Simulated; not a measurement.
# What r²SCAN and PBE0 cost for CH4FNO2W

CH4FNO2W (SMILES C[N]=[W](=[O])([OH])[F]) has 10 atoms, and is taken here as neutral and with spin multiplicity 3, which need not be its ground state. A run at the PBE0/def2-SVPD level (176 basis functions) took 35 s, on 2 threads of an Arm Neoverse V1. Every run below took under a minute.

Neighbour distances include: W–F 1.88 Å, W–O 1.71 to 1.89 Å, W–N 1.74 Å, C–N 1.42 Å. Single point, computed with an electronic-structure code. Settings: def2-SVPD (176 functions); unrestricted; core potential. PBE0 took 35 s on 2 threads of an Arm Neoverse V1. Result: energy −412.05544 hartree.

Another geometry was used too. Neighbour distances include: W–F 1.90 Å, W–O 1.69 to 1.87 Å, W–N 1.79 Å, C–N 1.43 Å. Single point, run with an electronic-structure code. Settings: def2-SVP (122 functions); unrestricted; no search from other starts; core potential. r²SCAN-D4 took 8.1 s on 2 threads of an Arm Neoverse V1. Result: energy −412.29272 hartree.

The PBE0/def2-SVPD run was launched with `dft run input.yaml --threads 2 --pin off --max-ram 5220MiB --events-out events.jsonl --progress --plain --runs-dir runs`.

Times are wall-clock times, each measured once on a host shared with other jobs, which makes it rough. The program was a development build of December 2026, and later builds may differ in speed. Unless noted, its times include a search for a lower state from other starts. The results hold for the settings shown, and need not be converged.
